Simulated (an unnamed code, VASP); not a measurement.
# Timings for IrNi2: r²SCAN

The system is a crystal of composition IrNi2. A relaxation of cell and atoms at the r²SCAN level (3 atoms, 6×6×6 k mesh) took 1.7 min in the unnamed code, on 1 thread of an Arm Neoverse V2.

Starting cell: 3 atoms, space group Fm-3m, edges of 4.281 Å, angles of 60°, 18.49 Å³ per atom. Relaxation of cell and atoms, computed with the unnamed code. Further output: populations. Settings: plane waves to 500 eV with PAW; a 6×6×6 k mesh; spin-polarised. r²SCAN took 1.7 min on 1 thread of an Arm Neoverse V2. Result: relaxed volume 14.72 Å³/atom, no gap, net moment 3.17 μB.

Starting cell: 3 atoms, space group Fm-3m, edges of 3.982 Å, angles of 60°, 14.88 Å³ per atom. Relaxation of cell and atoms, computed with VASP 6.6.1. Settings: plane waves to 600 eV with PAW (Ir, Ni); a 14×14×14 k mesh; no spin polarisation; PBE. Result: relaxed volume 14.89 Å³/atom, no gap.

The r²SCAN run was launched with `dft run input.yaml --threads 1 --pin off --max-ram 2560MiB --backend cpu --events-out ev --progress --plain --runs-dir out`.

Each time is the wall time of a single run on a host shared with other jobs, which makes it rough. The times of the unnamed code are those of a development build of December 2026. With spin, its times can include a search for a lower state. Some runs may not have reached the lowest state. The results hold for the settings shown, and need not be converged.
